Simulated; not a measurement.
# How long does CCSD(T) take for CH5AlBO?

CH5AlBO has 9 atoms, and is taken here with a charge of +1 and with spin multiplicity 1. A run at the CCSD(T)/def2-TZVPP level (205 basis functions) finished in 45 s, on 2 threads of an Arm Neoverse V2. Every run below took under a minute.

Neighbour distances include: Al–C 2.04 Å, Al–B 2.15 Å, C–O 1.54 Å, B–O 1.43 Å. Single points, computed with an electronic-structure code. Settings: def2-TZVPP (205 functions). Hardware for each run: 2 threads of an Arm Neoverse V2.

| Method | Energy (hartree) | Correlation energy (hartree) | HOMO–LUMO gap (eV) | Wall time | Notes |
| --- | --- | --- | --- | --- | --- |
| PBE-D4 | −383.03973 | – | – | 1.9 s |  |
| r²SCAN-D4 | −383.24508 | – | – | 4.0 s |  |
| B3LYP-D4 | −383.39556 | – | – | 2.3 s |  |
| PBE0-D4 | −383.07707 | – | 5.24 | 2.4 s |  |
| ωB97M-V | −383.28077 | – | – | 8.0 s |  |
| CCSD(T) | −382.63442 | −0.61621 | – | 45 s | 8 frozen orbitals |

With matching settings and hardware, r²SCAN-D4 took about 2.1 times as long as PBE-D4, ωB97M-V about 4.3 times and CCSD(T) about 24 times.

The CCSD(T) run was launched with `dft run in.yaml --threads 2 --pin off --events-out ev --progress --plain --max-ram 4352MiB`.

Each time is the wall time of a single run on a host shared with other jobs, which makes it rough. The times of the program are those of a development build of December 2026. Unless noted, its times include a search for a lower state from other starts. Results belong to these settings; their convergence is not shown here.
